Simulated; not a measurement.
# C4H20HfSi4 at 2 levels of theory: results, times and hardware

C4H20HfSi4 has 29 atoms, and is taken here with a charge of +1 and with spin multiplicity 2. A run at the PBE0-D4/def2-TZVP level (432 basis functions) needed 58 s, on 4 threads of an Arm Neoverse V1, building on an earlier run. Every run below took under a minute.

Neighbour distances include: Hf–Si 2.95 to 3.48 Å, Hf–C 2.16 to 2.45 Å, Si–C 1.86 to 1.90 Å, Hf–H 2.26 to 2.55 Å. Single points, run with an electronic-structure code. Settings: def2-TZVP (432 functions); unrestricted; no search from other starts; core potential; started from an earlier run. Each one ran with 4 threads of an Arm Neoverse V1.
- PBE-D4: 32 s; energy −1369.44267 hartree
- PBE0-D4: 58 s; energy −1369.56003 hartree

No ratio is drawn from the two times, because of a start from an earlier run.

The PBE0-D4 run was launched with `dft run in.yaml --threads 4 --pin off --events-out ev --progress --plain --max-ram 6963MiB`.

Times are wall-clock times, each measured once on a host shared with other jobs, which makes it rough. The times of the program are those of a development build of December 2026. The results hold for the settings shown, and need not be converged.
